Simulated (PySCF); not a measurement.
The cost of calculations on C5H5Hf

C5H5Hf has 11 atoms, and is taken here with a charge of +3 and with spin multiplicity 1. A run at the B3LYP level (127 basis functions) finished in 21 s in PySCF, on 2 threads of an Arm Neoverse V1, building on an earlier run. Every run below took under a minute.

Neighbour distances: Hf–C 2.38 Å, C–C 1.43 Å, C–H 1.11 Å. Single points with forces, computed with PySCF 2.14.0. Settings: Hf def2-SVP with ECP60, C def2-SVP, H def2-SVP (127 functions); density fitting; started from an earlier run. Each one ran with 2 threads of an Arm Neoverse V1.

Method  Energy (hartree)  HOMO–LUMO gap (eV)  Wall time
revPBE  −240.01362        2.11                24 s
B3LYP   −240.00937        3.58                21 s

No cost ratio is given, because of a start from an earlier run.

The B3LYP run was launched with:
    OMP_NUM_THREADS=2 python run.py

Times are wall-clock times, each measured once on a shared host, where other jobs can slow it. Results belong to these settings; their convergence is not shown here.
